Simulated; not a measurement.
# How long does HSE06 take for BeB48N48?

The system is a supercell of composition BeB48N48 with a charge of +1 per cell. A run at the HSE06 level (97 atoms, 1×1×1 shifted k mesh) took 20 s, on one NVIDIA GB200 GPU and 8 threads of an Arm Neoverse V2. Every run below took under a minute.

Cell: 97 atoms, edges of 7.623, 8.802 and 8.407 Å, angles of 90°, 5.82 Å³ per atom. Single point with forces, populations and analysis of states, run with an electronic-structure code. Settings: plane waves to 420 eV with PAW; a 1×1×1 shifted k mesh; spin-polarised; symmetry off. HSE06 took 20 s on one NVIDIA GB200 GPU and 8 threads of an Arm Neoverse V2. Result: gap 1.78 eV, largest force 0.240 eV/Å, net moment 1.00 μB.

Starting cell: 97 atoms, edges of 7.623, 8.802 and 8.407 Å, angles of 90°, 5.82 Å³ per atom. Its atoms' positions may differ from those above. Relaxation of the atoms, computed with an electronic-structure code. Further output: populations. Settings: plane waves to 420 eV with PAW; a 1×1×1 shifted k mesh; spin-polarised; symmetry off. PBEsol took 7.2 s on one NVIDIA GB200 GPU and 8 threads of an Arm Neoverse V2. Result: gap 0.68 eV, net moment 1.00 μB.

The HSE06 run was launched with `dft run in.yaml --threads 8 --pin off --max-ram 118750MiB --runs-dir r --events-out ev --progress --plain --backend cuda --devices 0, --max-vram 170GiB`.

Times are wall-clock times, each measured once on a shared host, where other jobs can slow it. Other jobs may have used the GPU too. The times of the program are those of a development build of December 2026. With spin, its times can include a search for a lower state. Gaps lie between the cell's highest filled and lowest empty level on the k mesh. The 1×1×1 mesh is coarse, and a denser one would cost more. Results belong to these settings; their convergence is not shown here.
